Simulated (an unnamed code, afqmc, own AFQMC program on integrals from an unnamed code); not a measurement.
TiHOICl: results and run times by method

TiHOICl has 5 atoms, and is taken here as neutral and with spin multiplicity 4, which need not be its ground state. A run at the CCSD(T)/def2-QZVPP level (332 basis functions) finished in 5.5 min in the unnamed code, on one NVIDIA H100 GPU and 1 thread of an AMD EPYC 7R13 (Zen 3).

Neighbour distances: Ti–I 2.82 Å, Ti–Cl 2.24 Å, Ti–O 1.93 Å, O–H 0.96 Å. Single points, run with the unnamed code. Settings: unrestricted; core potential. Hardware for each run: one NVIDIA H100 GPU and 1 thread of an AMD EPYC 7R13 (Zen 3).

Method   Basis                       Energy (hartree)  Correlation energy (hartree)  Wall time  Notes
PBE      def2-TZVP (169 functions)   −1682.82261       –                             18 s
r²SCAN   def2-TZVP (169 functions)   −1683.34717       –                             21 s
B3LYP    def2-TZVP (169 functions)   −1683.45216       –                             17 s
PBE0     def2-TZVP (169 functions)   −1682.90383       –                             17 s
ωB97M-V  def2-TZVP (169 functions)   −1683.20213       –                             32 s
B2PLYP   def2-TZVP (169 functions)   −1682.61545       –                             14 s       24 frozen orbitals
CCSD(T)  def2-TZVPP (201 functions)  −1680.90757       −0.70021                      66 s       24 frozen orbitals
CCSD(T)  def2-QZVPP (332 functions)  −1681.00495       −0.76406                      5.5 min    24 frozen orbitals

No ratio to PBE/def2-TZVP is drawn for the higher levels, because of different settings or searches for a lower state.

The geometry is the same as above. Single point, computed with afqmc (an in-house AFQMC program). Settings: def2-SVP (94 functions); unrestricted; 25 correlated electrons; integrals made beforehand. AFQMC/CISD (phaseless, with the CISD trial state; statistical error 0.30 millihartree) result: energy −1680.34028 hartree.

The CCSD(T)/def2-QZVPP run was launched with:
    dft run in.yaml --threads 1 --pin off --events-out ev --progress --plain --max-ram 24576MiB --backend cuda --devices 0, --max-vram 18GiB

Times are wall-clock times, each measured once on a host shared with other jobs, which makes it rough. Other jobs may have used the GPU too. The unnamed code was a development build of December 2026, and later builds may differ in speed. Unless noted, its times include a search for a lower state from other starts. The results hold for the settings shown, and need not be converged.
